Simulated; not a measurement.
# What HF and r²SCAN cost for BN2H2F

BN2H2F (SMILES F[B-]1=N[NH2+]1) has 6 atoms, and is taken here as neutral and with spin multiplicity 1. A run at the r²SCAN-D4/def2-SVP level (66 basis functions) needed 1.3 s, on 1 thread of an Arm Neoverse V2. Every run below took under ten seconds.

Neighbour distances: B–F 1.31 Å, N–N 1.51 Å, B–N 1.32 to 1.55 Å, N–H 1.02 Å. Single points, computed with an electronic-structure code. Each run used 1 thread of an Arm Neoverse V2.

| Method | Basis | Energy (hartree) | Wall time | Notes |
| --- | --- | --- | --- | --- |
| r²SCAN-D4 | def2-SVP (66 functions) | −235.09573 | 1.3 s | no search from other starts |
| HF | STO-3G (22 functions) | −231.04443 | 0.08 s |  |

No ratio is drawn from the two times, since the runs differ in settings.

The r²SCAN-D4/def2-SVP run was launched with `dft run input.yaml --threads 1 --pin off --max-ram 2610MiB --events-out events.jsonl --progress --plain --runs-dir runs`.

Each time is the wall time of a single run on a shared host, where other jobs can slow it. The times of the program are those of a development build of December 2026. Unless noted, its times include a search for a lower state from other starts. Results belong to these settings; their convergence is not shown here.
